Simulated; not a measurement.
Timings for AlBNH5S: LDA, CCSD(T) and more

AlBNH5S (SMILES B[S][AlH][NH2]) has 9 atoms, and is taken here as neutral and with spin multiplicity 1. A run at the CCSD(T)/def2-TZVPP level (216 basis functions) needed 65 s, on 2 threads of an Arm Neoverse V2. Every run below took under five minutes.

Neighbour distances include: Al–S 2.21 Å, B–S 1.78 Å, Al–N 1.76 Å, Al–H 1.58 Å. Single points, computed with an electronic-structure code. Each one ran with 2 threads of an Arm Neoverse V2.

Method      Basis                       Energy (hartree)  Correlation energy (hartree)  HOMO–LUMO gap (eV)  Dipole (D)  Wall time  Notes
LDA         def2-TZVPP (216 functions)  −720.17319        –                             3.84                –           1.4 s
BLYP-D4     def2-TZVPP (216 functions)  −723.34730        –                             3.94                –           2.3 s
B97M-V      def2-TZVPP (216 functions)  −723.21586        –                             4.48                –           9.5 s
r²SCAN-D4   def2-TZVPP (216 functions)  −723.26700        –                             4.49                2.03        5.5 s      also forces
HSE06-D4    def2-TZVPP (216 functions)  −722.99715        –                             5.37                –           3.5 s
PBE0-D4     def2-TZVPP (216 functions)  −723.01604        –                             6.16                –           3.1 s
r²SCAN0-D4  def2-TZVPP (216 functions)  −723.25083        –                             6.54                –           6.5 s
PBE-QIDH    def2-TZVPP (216 functions)  −722.82731        –                             –                   –           6.0 s      12 frozen orbitals
MP2         def2-QZVPP (404 functions)  −722.27855        −0.61523                      –                   –           19 s       12 frozen orbitals
RPA@PBE     def2-TZVPP (216 functions)  −722.58577        −0.99221                      –                   –           6.0 s      12 frozen orbitals
CCSD(T)     def2-TZVPP (216 functions)  −722.28241        −0.64155                      –                   –           65 s       12 frozen orbitals

At the same numerical settings on the same kind of machine, PBE-QIDH/def2-TZVPP took about 4.5 times as long as LDA/def2-TZVPP, RPA@PBE/def2-TZVPP about 4.5 times and CCSD(T)/def2-TZVPP about 48 times. No ratio to LDA/def2-TZVPP is drawn for r²SCAN-D4/def2-TZVPP or MP2/def2-QZVPP, since the runs differ in settings.

The CCSD(T)/def2-TZVPP run was launched with:
    dft run in.yaml --threads 2 --pin off --events-out ev --progress --plain --max-ram 4352MiB

Times are wall-clock times, each measured once on a shared host, where other jobs can slow it. The times of the program are those of a development build of December 2026. Unless noted, its times include a search for a lower state from other starts. Results belong to these settings; their convergence is not shown here.
